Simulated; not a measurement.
# The cost of calculations on CuSiNH6

CuSiNH6 has 9 atoms, and is taken here with a charge of +1 and with spin multiplicity 2. A run at the PBE0-D4/def2-TZVP level (149 basis functions) finished in 2.6 s, on 4 threads of an Intel Xeon at 2.6 GHz, building on an earlier run. Every run below took under ten seconds.

Neighbour distances: Cu–Si 2.27 Å, Cu–N 2.01 Å, Si–H 1.50 Å, N–H 1.01 Å. Single points, run with an electronic-structure code. Settings: def2-TZVP (149 functions); unrestricted; no search from other starts; started from an earlier run. Each one ran with 4 threads of an Intel Xeon at 2.6 GHz.
- PBE-D4: 1.6 s; energy −1987.68521 hartree
- r²SCAN-D4: 3.3 s; energy −1988.07712 hartree
- PBE0-D4: 2.6 s; energy −1987.71511 hartree

No ratio to PBE-D4 is drawn for r²SCAN-D4 or PBE0-D4, because of a start from an earlier run.

The PBE0-D4 run was launched with `dft run in.yaml --threads 4 --pin off --events-out ev --progress --plain --max-ram 3916MiB`.

Each time is the wall time of a single run on a host shared with other jobs, which makes it rough. The program was a development build of December 2026, and later builds may differ in speed. The results hold for the settings shown, and need not be converged.
